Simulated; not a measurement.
# How long does CCSD(T) take for B7H13?

B7H13 has 20 atoms, and is taken here as neutral and with spin multiplicity 1. A run at the CCSD(T)/def2-SVP level (163 basis functions) took 42 s, on 4 threads of an Arm Neoverse V1, building on an earlier run. Every run below took under a minute.

Neighbour distances: B–B 1.72 to 1.96 Å, B–H 1.20 to 1.43 Å. Single points, computed with an electronic-structure code. Settings: no search from other starts. Each one ran with 4 threads of an Arm Neoverse V1.

| Method | Basis | Energy (hartree) | Correlation energy (hartree) | HOMO–LUMO gap (eV) | Wall time | Notes |
| --- | --- | --- | --- | --- | --- | --- |
| PBE-D4 | def2-TZVP (295 functions) | −181.50592 | – | 4.09 | 4.3 s | started from an earlier run |
| B97M-V | def2-TZVP (295 functions) | −181.89390 | – | 4.53 | 20 s | started from an earlier run |
| r²SCAN-D4 | def2-TZVP (295 functions) | −181.68652 | – | 4.46 | 9.0 s | started from an earlier run |
| HF | 6-31G (89 functions) | −180.10554 | – | 11.62 | 0.60 s |  |
| BHLYP-D4 | def2-TZVP (295 functions) | −181.69023 | – | 7.85 | 6.5 s | started from an earlier run |
| LC-ωPBE | def2-TZVP (295 functions) | −181.67115 | – | 10.44 | 5.5 s | started from an earlier run |
| PBE0-D4 | def2-TZVP (295 functions) | −181.56446 | – | 5.94 | 7.5 s | started from an earlier run |
| MP2 | def2-TZVP (295 functions) | −181.14675 | −0.86186 | – | 7.0 s | 7 frozen orbitals; started from an earlier run |
| RPA@PBE | def2-TZVP (295 functions) | −181.74174 | −1.51665 | – | 12 s | 7 frozen orbitals; started from an earlier run |
| CCSD(T) | def2-SVP (163 functions) | −180.97031 | −0.86559 | – | 42 s | 7 frozen orbitals; started from an earlier run |

No ratio to PBE-D4/def2-TZVP is drawn for the higher levels, because of different settings or a start from an earlier run.

The CCSD(T)/def2-SVP run was launched with `dft run in.yaml --threads 4 --pin off --events-out ev --progress --plain --max-ram 4787MiB`.

Times are wall-clock times, each measured once on a shared host, where other jobs can slow it. The program was a development build of December 2026, and later builds may differ in speed. Results belong to these settings; their convergence is not shown here.
